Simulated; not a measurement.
# What HF and r²SCAN cost for Sn2H3Cl2F

Sn2H3Cl2F has 8 atoms, and is taken here as neutral and with spin multiplicity 1. A run at the r²SCAN-D4/def2-SVP level (117 basis functions) finished in 3.3 s, on 2 threads of an Arm Neoverse V2. Every run below took under ten seconds.

Neighbour distances: Sn–Cl 2.56 to 2.80 Å, Sn–F 2.09 Å, Sn–H 1.90 to 1.95 Å, Cl–H 1.28 Å. Single points, run with an electronic-structure code. Each one ran with 2 threads of an Arm Neoverse V2.

| Method | Basis | Energy (hartree) | HOMO–LUMO gap (eV) | Wall time | Notes |
| --- | --- | --- | --- | --- | --- |
| r²SCAN-D4 | def2-SVP (117 functions) | −1450.39804 | 2.92 | 3.3 s | no search from other starts; core potential |
| HF | STO-3G (80 functions) | −12935.45068 | – | 1.6 s |  |

No cost ratio is given, since the runs differ in settings.

The r²SCAN-D4/def2-SVP run was launched with `dft run input.yaml --threads 2 --pin off --max-ram 4350MiB --events-out events.jsonl --progress --plain --runs-dir runs`.

Each time is the wall time of a single run on a shared host, where other jobs can slow it. The program was a development build of December 2026, and later builds may differ in speed. Unless noted, its times include a search for a lower state from other starts. Results belong to these settings; their convergence is not shown here.
